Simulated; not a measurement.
# How long does r²SCAN take for C3H5Cl2?

C3H5Cl2 (SMILES [CH2]C(C)(Cl)Cl) has 10 atoms, and is taken here as neutral and with spin multiplicity 2. A run at the r²SCAN-D4/def2-SVP level (103 basis functions) took 6.0 s, on 2 threads of an Intel Xeon at 2.5 GHz (Skylake/Cascade Lake). Every run below took under ten seconds.

Neighbour distances: C–Cl 1.78 to 1.92 Å, C–C 1.43 to 1.51 Å, C–H 1.07 to 1.09 Å. Single points, computed with an electronic-structure code. Settings: unrestricted. Each one ran with 2 threads of an Intel Xeon at 2.5 GHz (Skylake/Cascade Lake).

| Method | Basis | Energy (hartree) | Wall time | Notes |
| --- | --- | --- | --- | --- |
| r²SCAN-D4 | def2-SVP (103 functions) | −1037.16578 | 6.0 s | no search from other starts |
| HF | STO-3G (38 functions) | −1024.23003 | 0.70 s |  |

No ratio is drawn from the two times, since the runs differ in settings.

The r²SCAN-D4/def2-SVP run was launched with `dft run input.yaml --threads 2 --pin off --max-ram 4350MiB --events-out events.jsonl --progress --plain --runs-dir runs`.

Each time is the wall time of a single run on a host shared with other jobs, which makes it rough. The times of the program are those of a development build of December 2026. Unless noted, its times include a search for a lower state from other starts. Results belong to these settings; their convergence is not shown here.
